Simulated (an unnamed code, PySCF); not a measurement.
How long does CCSD(T) take for CH8B2N2?

CH8B2N2 (SMILES BNBNC) has 13 atoms, and is taken here as neutral and with spin multiplicity 1. A run at the CCSD(T)/def2-TZVPP level (267 basis functions) took 40 s in the unnamed code, on 4 threads of an Intel Xeon 6975P-C (Granite Rapids). Every run below took under a minute.

Neighbour distances include: C–N 1.44 Å, B–N 1.39 to 1.45 Å, N–H 1.01 Å, C–H 1.09 Å. Single points, run with the unnamed code. Hardware for each run: 4 threads of an Intel Xeon 6975P-C (Granite Rapids).

Method     Basis                       Energy (hartree)  Correlation energy (hartree)  HOMO–LUMO gap (eV)  Dipole (D)  Wall time  Notes
BLYP-D4    def2-TZVPP (267 functions)  −202.22238        –                             4.82                –           1.2 s
revPBE-D4  def2-TZVPP (267 functions)  −202.25487        –                             4.86                –           1.2 s
B97M-V     def2-TZVPP (267 functions)  −202.29801        –                             5.38                –           3.9 s
r²SCAN-D4  def2-TZVPP (267 functions)  −202.17135        –                             5.37                1.62        2.1 s      also forces
HSE06-D4   def2-TZVPP (267 functions)  −202.03567        –                             6.23                –           1.6 s
LC-ωPBE    def2-TZVPP (267 functions)  −202.16060        –                             11.98               –           1.5 s
PBE0-D4    def2-TZVPP (267 functions)  −202.04850        –                             7.01                –           1.5 s
PBE-QIDH   def2-TZVPP (267 functions)  −202.01423        –                             –                   –           3.1 s      5 frozen orbitals
MP2        def2-QZVPP (525 functions)  −201.83826        −0.85549                      –                   –           15 s       5 frozen orbitals
RPA@PBE    def2-TZVPP (267 functions)  −202.27391        −1.35095                      –                   –           3.6 s      5 frozen orbitals
CCSD(T)    def2-TZVPP (267 functions)  −201.85388        −0.88119                      –                   –           40 s       5 frozen orbitals

At the same numerical settings on the same kind of machine, PBE-QIDH/def2-TZVPP took about 2.6 times as long as BLYP-D4/def2-TZVPP, RPA@PBE/def2-TZVPP about 3.0 times and CCSD(T)/def2-TZVPP about 33 times. No ratio to BLYP-D4/def2-TZVPP is drawn for r²SCAN-D4/def2-TZVPP or MP2/def2-QZVPP, since the runs differ in settings.

Another geometry was used too. Neighbour distances include: C–N 1.44 Å, B–N 1.39 to 1.46 Å, N–H 1.01 Å, C–H 1.10 Å. NMR calculation, computed with PySCF 2.14.0 (with in-house routines). Settings: pcSseg-2 (292 functions); density fitting; PBE0. Result: mean C shielding 149.3 ppm, mean H shielding 27.08 ppm, HOMO–LUMO gap 6.69 eV.

Each time is the wall time of a single run on a shared host, where other jobs can slow it. The times of the unnamed code are those of a development build of December 2026. Unless noted, its times include a search for a lower state from other starts. The results hold for the settings shown, and need not be converged.
